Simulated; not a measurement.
# C2H5BClGa: results and run times by method

C2H5BClGa has 10 atoms, and is taken here as neutral and with spin multiplicity 1. A run at the CCSD(T)/def2-SVP level (117 basis functions) finished in 17 s, on 2 threads of an Arm Neoverse V1. Every run below took under a minute.

Neighbour distances include: Ga–Cl 2.66 Å, Ga–C 2.43 Å, Ga–B 2.33 Å, B–Cl 1.90 Å. Single points, computed with an electronic-structure code. Each run used 2 threads of an Arm Neoverse V1.

| Method | Basis | Energy (hartree) | Correlation energy (hartree) | Wall time | Notes |
| --- | --- | --- | --- | --- | --- |
| MP2 | def2-TZVPP (253 functions) | −2487.00514 | −0.86270 | 9.0 s | 17 frozen orbitals |
| CCSD(T) | def2-SVP (117 functions) | −2486.40622 | −0.77849 | 17 s | 17 frozen orbitals |

No cost ratio is given, since the runs differ in settings.

The CCSD(T)/def2-SVP run was launched with `dft run input.yaml --threads 2 --pin off --max-ram 4350MiB --events-out events.jsonl --progress --plain --runs-dir runs`.

Each time is the wall time of a single run on a host shared with other jobs, which makes it rough. The program was a development build of December 2026, and later builds may differ in speed. Unless noted, its times include a search for a lower state from other starts. The results hold for the settings shown, and need not be converged.
